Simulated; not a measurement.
Ga2SiNH2Cl at 2 levels of theory: results, times and hardware

Ga2SiNH2Cl has 7 atoms, and is taken here as neutral and with spin multiplicity 1. A run at the r²SCAN-D4/def2-SVP level (124 basis functions) finished in 1.5 s, on 2 threads of an Intel Xeon 6975P-C (Granite Rapids). Every run below took under ten seconds.

Neighbour distances include: Ga–Cl 2.09 Å, Ga–Si 2.79 Å, Ga–N 1.99 to 2.08 Å, Si–N 1.62 Å. Single points, run with an electronic-structure code. Each run used 2 threads of an Intel Xeon 6975P-C (Granite Rapids).

Method     Basis                     Energy (hartree)  HOMO–LUMO gap (eV)  Wall time  Notes
r²SCAN-D4  def2-SVP (124 functions)  −4654.54859       3.23                1.5 s      no search from other starts
HF         STO-3G (61 functions)     −4596.89616       –                   2.6 s

No ratio is drawn from the two times, since the runs differ in settings.

The r²SCAN-D4/def2-SVP run was launched with:
    dft run input.yaml --threads 2 --pin off --max-ram 4350MiB --events-out events.jsonl --progress --plain --runs-dir runs

Times are wall-clock times, each measured once on a shared host, where other jobs can slow it. The program was a development build of December 2026, and later builds may differ in speed. Unless noted, its times include a search for a lower state from other starts. Results belong to these settings; their convergence is not shown here.
